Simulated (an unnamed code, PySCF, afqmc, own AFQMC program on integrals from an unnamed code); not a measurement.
# AFQMC/CISD for SiF2

SiF2 (SMILES F[Si]F) has 3 atoms, and is taken here as neutral and with spin multiplicity 1.

Neighbour distances: Si–F 1.60 Å. Single points, computed with the unnamed code. Each run used 1 thread of an Arm Neoverse V1.

| Method | Basis | Energy (hartree) | Correlation energy (hartree) | HOMO–LUMO gap (eV) | Wall time | Notes |
| --- | --- | --- | --- | --- | --- | --- |
| PBE | def2-TZVP (99 functions) | −489.03981 | – | 4.12 | 4.2 s |  |
| revPBE | def2-TZVP (99 functions) | −489.24287 | – | 4.13 | 4.2 s |  |
| r²SCAN | def2-TZVP (99 functions) | −489.26343 | – | 4.45 | 8.1 s |  |
| HF | def2-TZVP (99 functions) | −488.01094 | – | 11.98 | 2.0 s |  |
| B3LYP | def2-TZVP (99 functions) | −489.39705 | – | 5.78 | 4.8 s |  |
| PBE0 | def2-TZVP (99 functions) | −489.06016 | – | 6.17 | 4.5 s |  |
| ωB97M-V | def2-TZVP (99 functions) | −489.31954 | – | 10.44 | 24 s |  |
| B2PLYP | def2-TZVP (99 functions) | −489.15761 | – | – | 6.0 s | 7 frozen orbitals |
| MP2 | def2-TZVP (99 functions) | −488.60672 | −0.59578 | – | 2.5 s | 7 frozen orbitals |
| RPA@PBE | def2-TZVP (99 functions) | −488.87786 | −0.90794 | – | 7.2 s | 7 frozen orbitals |
| MRCISD+Q(4,4) | x2c-SVPall (46 functions) | −488.86932 | – | – | 4.5 s |  |
| CCSD(T) | def2-TZVP (99 functions) | −488.63405 | −0.62312 | – | 9.9 s | 7 frozen orbitals |
| CCSDT | STO-3G (19 functions) | −481.77443 | −0.09054 | – | 0.36 s | 7 frozen orbitals |
| CCSDT(Q) | STO-3G (19 functions) | −481.77533 | −0.09143 | – | 0.60 s | 7 frozen orbitals |
| CCSDTQ | STO-3G (19 functions) | −481.77500 | −0.09110 | – | 13 s | 7 frozen orbitals |
| full CI | STO-3G (19 functions) | −481.77495 | – | – | 0.62 s | 7 frozen orbitals |

On like hardware and at like settings, B2PLYP/def2-TZVP took about 1.4 times as long as PBE/def2-TZVP, MP2/def2-TZVP about 0.59 times and RPA@PBE/def2-TZVP about 1.7 times. A ratio under one can come from fewer iterations or a quieter host. No ratio to PBE/def2-TZVP is drawn for some of the others, since the runs differ in settings. MP2/def2-TZVP gives 96 % of the correlation energy of CCSD(T)/def2-TZVP.

Neighbour distances at the start: Si–F 1.60 Å. Geometry optimisations, computed with the unnamed code.

| Method | Basis | Energy (hartree) | Correlation energy (hartree) | Dipole (D) | Wall time | Hardware | Notes |
| --- | --- | --- | --- | --- | --- | --- | --- |
| PBE-D4 | def2-TZVPP (104 functions) | −489.04185 | – | 1.11 | 6.0 s | 2 threads, Intel Xeon Platinum 8259CL (Cascade Lake) |  |
| r²SCAN-D4 | def2-TZVPP (104 functions) | −489.26391 | – | 0.97 | 6.1 s | 2 threads, Intel Xeon Platinum 8259CL (Cascade Lake) |  |
| B3LYP-D4 | def2-TZVPP (104 functions) | −489.39944 | – | 1.21 | 8.4 s | 2 threads, Intel Xeon Platinum 8259CL (Cascade Lake) |  |
| B2PLYP | def2-TZVPP (104 functions) | −489.15821 | – | – | 23 s | 2 threads, Intel Xeon Platinum 8259CL (Cascade Lake) | 7 frozen orbitals |
| MP2 | def2-TZVPP (104 functions) | −488.60836 | −0.59736 | – | 5.8 s | 2 threads, AMD EPYC 7R13 (Zen 3) | 7 frozen orbitals |
| CCSD(T) | cc-pV(T+d)Z | −488.63040 | −0.62751 | – | 36 s | 4 threads, Arm Neoverse V1 | 7 frozen orbitals |

No ratio to PBE-D4/def2-TZVPP is drawn for the higher levels, because of different hardware or settings or possibly different numbers of steps.

Another geometry was used too. Neighbour distances: Si–F 1.62 Å. Single point, run with PySCF 2.14.0. Settings: jul-cc-pV(T+d)Z (147 functions); G₀W₀@PBE38. Result: HOMO–LUMO gap 11.01 eV.

The GW gap is that between quasiparticle levels.

Another geometry was used too. Neighbour distances: Si–F 1.63 Å. Single point, run with afqmc (an in-house AFQMC program). Settings: def2-TZVP (99 functions); 18 correlated electrons; integrals made beforehand; AFQMC/CISD (phaseless, with the CISD trial state; statistical error 0.23 millihartree). Result: energy −488.63416 hartree.

The AFQMC/CISD/def2-TZVP run was launched with `afqmc ham --method phaseless --trial cisd --walkers 4000 --populations 20 --least-time 60 --time-step 0.005 --steps-per-block 50 --equilibration-blocks 28 --max-blocks 4000 --target-error 0.00026 --factor-cut 1e-05 --seed 6379 --release-times 0.24,0.51,0.99,1.5 --release-step 0.03 --release-every 4 --taylor-order 6`.

Each time is the wall time of a single run on a host shared with other jobs, which makes it rough. The times of the unnamed code are those of a development build of December 2026. Unless noted, its times include a search for a lower state from other starts. Results belong to these settings; their convergence is not shown here.
